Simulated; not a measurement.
# WOCl2F2 at 3 levels of theory: results, times and hardware

WOCl2F2 (SMILES [O]=[W]([F])([F])([Cl])[Cl]) has 6 atoms, and is taken here as neutral and with spin multiplicity 3, which need not be its ground state. A run at the CCSD(T)/def2-SVP level (110 basis functions) needed 78 s, on 2 threads of an Intel Xeon 6975P-C (Granite Rapids). Every run below took under five minutes.

Neighbour distances: W–Cl 2.30 to 2.43 Å, W–F 1.86 Å, W–O 1.75 Å. Single points, run with an electronic-structure code. Settings: unrestricted; core potential. Hardware for each run: 2 threads of an Intel Xeon 6975P-C (Granite Rapids).
- MP2 (def2-TZVPP, 233 functions; 13 frozen orbitals): 69 s; energy −1260.95701 hartree, correlation energy −1.53315 hartree
- CCSD(T) (def2-SVP, 110 functions; 13 frozen orbitals): 78 s; energy −1259.89976 hartree, correlation energy −1.17950 hartree

No ratio is drawn from the two times, since the runs differ in settings.

Another geometry was used too. Neighbour distances: W–Cl 2.28 Å, W–F 1.86 Å, W–O 1.67 Å. Single point, computed with an electronic-structure code. Settings: def2-TZVPD (255 functions); unrestricted; core potential. PBE0 took 26 s on 2 threads of an Intel Xeon 6975P-C (Granite Rapids). Result: energy −1262.11760 hartree.

The CCSD(T)/def2-SVP run was launched with `dft run input.yaml --threads 2 --pin off --max-ram 5220MiB --events-out events.jsonl --progress --plain --runs-dir runs`.

Times are wall-clock times, each measured once on a shared host, where other jobs can slow it. The times of the program are those of a development build of December 2026. Unless noted, its times include a search for a lower state from other starts. The results hold for the settings shown, and need not be converged.
